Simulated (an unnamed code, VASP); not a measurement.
# The cost of calculations on BaHI

The system is a crystal of composition BaHI. A relaxation of cell and atoms at the r²SCAN+rVV10 level (6 atoms, 6×6×4 k mesh) needed 45 s in the unnamed code, on 2 threads of an Arm Neoverse V1.

Starting cell: 6 atoms, space group P6_3/mmc, edges of 5.035, 5.035 and 7.778 Å, angles of 90°, 90° and 120°, 28.46 Å³ per atom. Relaxation of cell and atoms, run with the unnamed code. Settings: plane waves to 500 eV with PAW; a 6×6×4 k mesh; no spin polarisation. r²SCAN+rVV10 took 45 s on 2 threads of an Arm Neoverse V1. Result: relaxed volume 29.59 Å³/atom, gap 0.55 eV.

The cell is the same as at the start above. Single point with forces, stress and fields on a grid, computed with VASP 6.6.1. Settings: plane waves to 500 eV with PAW (Ba_sv, H, I); a 6×6×2 k mesh; no spin polarisation; PBEsol. Result: gap 0.14 eV, pressure 0.5 GPa.

The r²SCAN+rVV10 run was launched with `dft run input.yaml --threads 2 --pin off --max-ram 2211MiB --backend cpu --events-out ev --progress --plain --runs-dir out`.

Each time is the wall time of a single run on a host shared with other jobs, which makes it rough. The times of the unnamed code are those of a development build of December 2026. Gaps are read on the k mesh, which can miss the band edges. The results hold for the settings shown, and need not be converged.
